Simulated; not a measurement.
# CoGa11O17: results and run times by method

The system is a supercell of composition CoGa11O17 with a charge of +1 per cell. A run at the r²SCAN level (29 atoms, 1×1×1 shifted k mesh) needed 25 s, on 8 threads of an Arm Neoverse V1. Every run below took under a minute.

Cell: 29 atoms, edges of 9.250, 5.877 and 6.416 Å, angles of 103.3°, 103.9° and 90°, 11.34 Å³ per atom. Single points with forces, run with an electronic-structure code. Settings: a 1×1×1 shifted k mesh; spin-polarised; total moment held. Hardware for each run: 8 threads of an Arm Neoverse V1.
- LDA (plane waves to 420 eV with PAW (an earlier set)): 7.7 s; gap 0.13 eV, largest force 0.506 eV/Å, net moment 1.00 μB
- PBE (plane waves to 550 eV with PAW (an earlier set)): 11 s; gap 0.40 eV, largest force 0.026 eV/Å, net moment 1.00 μB
- r²SCAN (plane waves to 500 eV with PAW (an earlier set)): 25 s; gap 1.03 eV, net moment 1.00 μB

No ratio to PBE is drawn for r²SCAN, since the runs differ in settings.

The r²SCAN run was launched with `dft run input.yaml --threads 8 --pin off --max-ram 19783MiB --backend cpu --events-out ev --progress --plain --runs-dir out`.

Each time is the wall time of a single run on a shared host, where other jobs can slow it. The program was a development build of December 2026, and later builds may differ in speed. With spin, its times can include a search for a lower state. Gaps lie between the cell's highest filled and lowest empty level on the k mesh. The 1×1×1 mesh is coarse, and a denser one would cost more. Some runs may not have reached the lowest state. The results hold for the settings shown, and need not be converged.
